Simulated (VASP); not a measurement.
# PNH2F2: results and run times by method

The system is a periodic cell of composition PNH2F2. A run at the r²SCAN level (24 atoms, 5×2×6 k mesh) finished in 36 min in VASP, with 1 MPI rank on an Intel Xeon 6975P-C (Granite Rapids).

Cell: 24 atoms, space group P2_1/c, edges of 5.213, 12.830 and 4.896 Å, angles of 90°, 115.1° and 90°, 12.36 Å³ per atom. Single points with forces, stress and field gradients, computed with VASP 6.6.1. Settings: plane waves to 520 eV with PAW (F, H, N, P); a 5×2×6 k mesh; no spin polarisation.

| Method | Gap (eV) | Pressure (GPa) | Largest force (eV/Å) | Wall time | Hardware |
| --- | --- | --- | --- | --- | --- |
| PBE | 4.67 | 0.8 | 0.179 | 3.5 min | 1 × NVIDIA H100 + 1 MPI rank, AMD EPYC 7R13 (Zen 3) |
| r²SCAN | 5.06 | −2.7 | 0.729 | 36 min | 1 MPI rank, Intel Xeon 6975P-C (Granite Rapids) |

No ratio is drawn from the two times, since the runs differ in hardware and settings. From PBE to r²SCAN the gap goes from 4.67 to 5.06 eV. The time of r²SCAN includes a first step with PBE, which took 6.7 min. A busy host probably lengthened the run of PBE.

Each step of the r²SCAN run was launched with `mpirun -np 1 vasp_std > vasp.out`.

Times are wall-clock times, each measured once on a shared host, where other jobs can slow it. Other jobs may have used the GPU too. Gaps are read on the k mesh, which can miss the band edges. Results belong to these settings; their convergence is not shown here.
